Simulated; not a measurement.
The cost of calculations on BNH3

BNH3 has 5 atoms, and is taken here as neutral and with spin multiplicity 4, which need not be its ground state. A run at the CCSDT(Q)/cc-pVDZ level (43 basis functions) finished in 26 s, on 1 thread of an Arm Neoverse V2. Every run below took under a minute.

Neighbour distances: B–H 1.11 to 1.19 Å. No bond of normal length joins BH3 and N, which come within 1.75 Å. The geometry need not be a minimum. Single points, computed with an electronic-structure code. Hardware for each run: 1 thread of an Arm Neoverse V2.

Method          Basis                   Energy (hartree)  Correlation energy (hartree)  Dipole (D)  Wall time  Notes
LDA             cc-pVDZ (43 functions)  −80.36358         –                             –           0.33 s     unrestricted
PBE             cc-pVDZ (43 functions)  −81.04404         –                             –           0.66 s     unrestricted
r²SCAN          cc-pVDZ (43 functions)  −81.12669         –                             0.23        1.6 s      unrestricted; also forces
HF              cc-pVDZ (43 functions)  −80.75538         –                             –           0.15 s     unrestricted
B3LYP           cc-pVDZ (43 functions)  −81.18320         –                             –           0.66 s     unrestricted
PBE0            cc-pVDZ (43 functions)  −81.07025         –                             0.13        0.78 s     unrestricted; also forces
r²SCAN0         cc-pVDZ (43 functions)  −81.12844         –                             –           1.4 s      unrestricted
B2PLYP          cc-pVDZ (43 functions)  −81.09235         –                             –           0.81 s     2 frozen orbitals; unrestricted
MP2             6-31G (24 functions)    −80.81858         −0.08579                      –           0.18 s     2 frozen orbitals; restricted open-shell; no search from other starts; also forces
RPA@PBE         cc-pVDZ (43 functions)  −81.09142         −0.35163                      –           0.75 s     2 frozen orbitals; unrestricted
SC-NEVPT2(5,5)  cc-pVDZ (43 functions)  −80.92183         –                             –           0.72 s     frozen core; restricted open-shell
CCSD(T)         cc-pVDZ (43 functions)  −80.96506         −0.20969                      –           2.4 s      2 frozen orbitals; unrestricted; also forces
CCSDT(Q)        cc-pVDZ (43 functions)  −80.96570         −0.21033                      –           26 s       2 frozen orbitals; unrestricted

No ratio to PBE/cc-pVDZ is drawn for the higher levels, because of different settings or searches for a lower state. CCSDT(Q)/cc-pVDZ lies 0.64 millihartree below CCSD(T)/cc-pVDZ.

The CCSDT(Q)/cc-pVDZ run was launched with:
    dft run in.yaml --threads 1 --pin off --events-out ev --progress --plain --max-ram 2393MiB

Times are wall-clock times, each measured once on a shared host, where other jobs can slow it. The times of the program are those of a development build of December 2026. Unless noted, its times include a search for a lower state from other starts. Results belong to these settings; their convergence is not shown here.
